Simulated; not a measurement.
# The cost of calculations on C4H5FO

C4H5FO (SMILES COC1(F)C=C1) has 11 atoms, and is taken here as neutral and with spin multiplicity 1. A run at the CCSD(T)/def2-TZVPP level (256 basis functions) finished in 3.7 min, on 4 threads of an Arm Neoverse V2.

Neighbour distances: C–F 1.38 Å, C–O 1.36 to 1.41 Å, C–C 1.31 to 1.46 Å, C–H 1.08 to 1.10 Å. Single points, run with an electronic-structure code. Each run used 4 threads of an Arm Neoverse V2.

| Method | Basis | Energy (hartree) | Correlation energy (hartree) | HOMO–LUMO gap (eV) | Dipole (D) | Wall time | Notes |
| --- | --- | --- | --- | --- | --- | --- | --- |
| PBE-D4 | def2-TZVPP (256 functions) | −330.16205 | – | 4.76 | 1.91 | 2.3 s | also forces |
| r²SCAN-D4 | def2-TZVPP (256 functions) | −330.36035 | – | 5.33 | 1.98 | 4.5 s | also forces |
| B3LYP-D4 | def2-TZVPP (256 functions) | −330.54458 | – | 6.88 | 2.03 | 4.0 s | also forces |
| PBE0-D4 | def2-TZVPP (256 functions) | −330.17384 | – | 7.38 | – | 2.6 s |  |
| ωB97X-V | def2-TZVPP (256 functions) | −330.42867 | – | 12.11 | – | 7.0 s |  |
| B2PLYP | def2-TZVPP (256 functions) | −330.28615 | – | – | – | 5.0 s | 6 frozen orbitals |
| MP2 | def2-QZVPP (492 functions) | −329.93261 | −1.20787 | – | – | 28 s | 6 frozen orbitals |
| CCSD(T) | def2-TZVPP (256 functions) | −329.90688 | −1.19671 | – | – | 3.7 min | 6 frozen orbitals |

With matching settings and hardware, r²SCAN-D4/def2-TZVPP took about 2.0 times as long as PBE-D4/def2-TZVPP, and B3LYP-D4/def2-TZVPP about 1.8 times. No ratio to PBE-D4/def2-TZVPP is drawn for the other higher levels, since the runs differ in settings.

The CCSD(T)/def2-TZVPP run was launched with `dft run in.yaml --threads 4 --pin off --events-out ev --progress --plain --max-ram 10444MiB`.

Times are wall-clock times, each measured once on a shared host, where other jobs can slow it. The program was a development build of December 2026, and later builds may differ in speed. Unless noted, its times include a search for a lower state from other starts. Results belong to these settings; their convergence is not shown here.
